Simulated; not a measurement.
# C2H6BF2N at 11 levels of theory: results, times and hardware

C2H6BF2N has 12 atoms, and is taken here as neutral and with spin multiplicity 1. A run at the CCSD(T)/def2-TZVPP level (270 basis functions) needed 8.6 min, on 4 threads of an Arm Neoverse N1. Every run below took under ten minutes.

Neighbour distances include: B–F 1.40 Å, C–N 1.29 Å, C–C 1.47 Å, B–C 1.66 Å. Single points, run with an electronic-structure code. Each run used 4 threads of an Arm Neoverse N1.

| Method | Basis | Energy (hartree) | Correlation energy (hartree) | HOMO–LUMO gap (eV) | Dipole (D) | Wall time | Notes |
| --- | --- | --- | --- | --- | --- | --- | --- |
| BLYP-D4 | def2-TZVPP (270 functions) | −359.28727 | – | 3.21 | – | 3.8 s |  |
| revPBE-D4 | def2-TZVPP (270 functions) | −359.26104 | – | 3.13 | – | 3.8 s |  |
| B97M-V | def2-TZVPP (270 functions) | −359.28797 | – | 3.88 | – | 16 s |  |
| r²SCAN-D4 | def2-TZVPP (270 functions) | −359.18145 | – | 3.68 | 7.64 | 8.5 s | also forces |
| HSE06-D4 | def2-TZVPP (270 functions) | −358.95846 | – | 4.93 | – | 5.5 s |  |
| PBE0-D4 | def2-TZVPP (270 functions) | −358.97640 | – | 5.73 | – | 4.9 s |  |
| r²SCANh-D4 | def2-TZVPP (270 functions) | −359.16401 | – | 4.65 | – | 9.0 s |  |
| PBE-QIDH | def2-TZVPP (270 functions) | −358.92442 | – | – | – | 11 s | 6 frozen orbitals |
| MP2 | def2-QZVPP (522 functions) | −358.74296 | −1.23720 | – | – | 45 s | 6 frozen orbitals |
| RPA@PBE | def2-TZVPP (270 functions) | −359.23366 | −1.81580 | – | – | 11 s | 6 frozen orbitals |
| CCSD(T) | def2-TZVPP (270 functions) | −358.71159 | −1.22163 | – | – | 8.6 min | 6 frozen orbitals |

At the same numerical settings on the same kind of machine, PBE-QIDH/def2-TZVPP took about 2.8 times as long as BLYP-D4/def2-TZVPP, RPA@PBE/def2-TZVPP about 2.9 times and CCSD(T)/def2-TZVPP about 140 times. No ratio to BLYP-D4/def2-TZVPP is drawn for r²SCAN-D4/def2-TZVPP or MP2/def2-QZVPP, since the runs differ in settings.

The CCSD(T)/def2-TZVPP run was launched with `dft run in.yaml --threads 4 --pin off --events-out ev --progress --plain --max-ram 10444MiB`.

Each time is the wall time of a single run on a host shared with other jobs, which makes it rough. The times of the program are those of a development build of December 2026. Unless noted, its times include a search for a lower state from other starts. The results hold for the settings shown, and need not be converged.
